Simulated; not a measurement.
# Timings for C5H4NOP: r²SCAN, CCSD(T) and more

C5H4NOP (SMILES O=Cc1cpccn1) has 12 atoms, and is taken here as neutral and with spin multiplicity 1. A run at the CCSD(T)/def2-SVP level (136 basis functions) took 22 s, on 4 threads of an Arm Neoverse V1. Every run below took under a minute.

Neighbour distances include: C–P 1.75 Å, C–O 1.22 Å, C–N 1.34 to 1.35 Å, C–C 1.40 to 1.51 Å. Single points, computed with an electronic-structure code. Hardware for each run: 4 threads of an Arm Neoverse V1.

| Method | Basis | Energy (hartree) | Correlation energy (hartree) | Wall time | Notes |
| --- | --- | --- | --- | --- | --- |
| MP2 | def2-TZVPP (315 functions) | −663.16120 | −1.34798 | 9.9 s | 12 frozen orbitals |
| CCSD(T) | def2-SVP (136 functions) | −662.51542 | −1.18485 | 22 s | 12 frozen orbitals |

No cost ratio is given, since the runs differ in settings.

Another geometry was used too. Neighbour distances include: C–P 1.74 Å, C–O 1.20 Å, C–N 1.31 to 1.33 Å, C–C 1.38 to 1.49 Å. Single point, run with an electronic-structure code. Settings: def2-SVP (136 functions); no search from other starts. r²SCAN-D4 took 1.9 s on 4 threads of an Arm Neoverse V1. Result: energy −663.68344 hartree.

The CCSD(T)/def2-SVP run was launched with `dft run input.yaml --threads 4 --pin off --max-ram 7830MiB --events-out events.jsonl --progress --plain --runs-dir runs`.

Each time is the wall time of a single run on a host shared with other jobs, which makes it rough. The program was a development build of December 2026, and later builds may differ in speed. Unless noted, its times include a search for a lower state from other starts. Results belong to these settings; their convergence is not shown here.
